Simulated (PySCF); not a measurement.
# BSi3N3H10: results and run times by method

BSi3N3H10 (SMILES BN1[SiH2]N[SiH2]N[SiH2]1) has 17 atoms, and is taken here as neutral and with spin multiplicity 1. An NMR calculation at the PBE0/pcseg-1 level (160 basis functions) took 11 s in PySCF, on 1 thread of an AMD EPYC 9R45 (Zen 5).

Neighbour distances include: Si–N 1.73 to 1.75 Å, B–N 1.40 Å, Si–H 1.46 to 1.47 Å, N–H 1.00 Å. NMR calculations, computed with PySCF 2.14.0 (with in-house routines). Settings: density fitting. Hardware for each run: 1 thread of an AMD EPYC 9R45 (Zen 5).

| Method | Basis | Mean H shielding (ppm) | HOMO–LUMO gap (eV) | Wall time | Notes |
| --- | --- | --- | --- | --- | --- |
| BP86 | pcSseg-0 (95 functions) | 28.47 | 4.87 | 9.0 s | also field gradients and a triplet excitation |
| PBE0 | pcseg-1 (160 functions) | 27.45 | 7.13 | 11 s |  |

No ratio is drawn from the two times, since the runs differ in settings.

Each time is the wall time of a single run on a shared host, where other jobs can slow it. Results belong to these settings; their convergence is not shown here.
